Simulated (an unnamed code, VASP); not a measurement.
# K8Zn9F24: results and run times by method

The system is a supercell of composition K8Zn9F24. A run at the HSE06 level (41 atoms, 1×1×1 shifted k mesh) needed 42 s in the unnamed code, on 8 threads of an Intel Xeon 6975P-C (Granite Rapids).

Cell: 41 atoms, edges of 8.105 Å, angles of 90°, 12.98 Å³ per atom. Single point with forces, populations, fields on a grid and analysis of states, run with the unnamed code. Settings: plane waves to 420 eV with PAW; a 1×1×1 shifted k mesh; no spin polarisation; symmetry off. HSE06 took 42 s on 8 threads of an Intel Xeon 6975P-C (Granite Rapids). Result: gap 3.76 eV, largest force 0.175 eV/Å.

The cell is the same as above. Single point with forces and stress, computed with VASP 6.6.1. Settings: plane waves to 520 eV with PAW (F, K_sv, Zn); a 1×1×1 shifted k mesh; no spin polarisation; symmetry off. PBEsol result: gap 2.54 eV, pressure 3.8 GPa, largest force 0.066 eV/Å.

The HSE06 run was launched with `dft run in.yaml --threads 8 --pin off --max-ram 13300MiB --runs-dir r --events-out ev --progress --plain`.

Each time is the wall time of a single run on a host shared with other jobs, which makes it rough. The times of the unnamed code are those of a development build of December 2026. Gaps lie between the cell's highest filled and lowest empty level on the k mesh. The 1×1×1 mesh is coarse, and a denser one would cost more. The results hold for the settings shown, and need not be converged.
